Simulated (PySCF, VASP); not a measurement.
# Timings for SiH2O2: PBE, G₀W₀@PBE0 and more

The system is SiH2O2 in a periodic box. A run at the G₀W₀@PBE0 level (5 atoms, 1×1×1 k mesh) needed 11 s in PySCF, on 2 threads of an Arm Neoverse N1, building on an earlier run.

Cell: 5 atoms, edges of 13.000, 11.000 and 11.000 Å, angles of 90°. Single points, computed with PySCF 2.14.0. Settings: Gaussian basis def2-svp (all-electron); a 1×1×1 k mesh; no spin polarisation; integrals read from an earlier run. Each run used 2 threads of an Arm Neoverse N1.
- RPA@PBE (7 frozen bands; time includes a second solve with a finite-size correction): 14 s; correlation energy −3.770 eV/atom
- G₀W₀@PBE0 (7 frozen bands): 11 s; gap 10.64 eV

No cost ratio is given, because of a start from an earlier run. The 10.64 eV of G₀W₀@PBE0 is a quasiparticle gap; its starting point has 6.14 eV.

Starting cell: 5 atoms, edges of 13.000, 11.000 and 11.000 Å, angles of 90°. Its atoms' positions may differ from those above. Relaxation of the atoms, run with VASP 6.6.1. Settings: plane waves to 520 eV with PAW (H, O, Si); a 1×1×1 k mesh; no spin polarisation. PBE-D4 result: gap 4.01 eV.

The G₀W₀@PBE0 run was launched with `OMP_NUM_THREADS=2 python -u run.py > log`.

Each time is the wall time of a single run on a shared host, where other jobs can slow it. Gaps lie between the cell's highest filled and lowest empty level on the k mesh. The results hold for the settings shown, and need not be converged.
